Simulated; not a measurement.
# How long does B2PLYP take for C34H34?

C34H34 has 68 atoms, and is taken here with a charge of −1 and with spin multiplicity 2. A run at the B2PLYP/def2-SVP level (646 basis functions) took 25 s, on one NVIDIA H100 GPU and 2 threads of an AMD EPYC 7R13 (Zen 3), building on an earlier run. Every run below took under a minute.

Neighbour distances: C–C 1.38 to 1.45 Å, C–H 1.10 to 1.11 Å. Single points, run with an electronic-structure code. Settings: def2-SVP (646 functions); unrestricted; no search from other starts; density fitting. Hardware for each run: one NVIDIA H100 GPU and 2 threads of an AMD EPYC 7R13 (Zen 3).

| Method | Energy (hartree) | Wall time | Notes |
| --- | --- | --- | --- |
| PBE-D4 | −1313.33574 | 12 s | started from an earlier run |
| PBE0-D4 | −1313.43703 | 19 s |  |
| B2PLYP | −1313.41242 | 25 s | 34 frozen orbitals; started from an earlier run |

No ratio to PBE-D4 is drawn for PBE0-D4 or B2PLYP, because of different settings or a start from an earlier run. ⟨S²⟩ of the unrestricted determinant reaches 1.92, against 0.75 for a pure spin state.

The B2PLYP run was launched with `dft run in.yaml --threads 2 --pin off --events-out ev --progress --plain --max-ram 32768MiB --backend cuda --devices 0, --max-vram 18GiB`.

Each time is the wall time of a single run on a host shared with other jobs, which makes it rough. Other jobs may have used the GPU too. The times of the program are those of a development build of December 2026. Results belong to these settings; their convergence is not shown here.
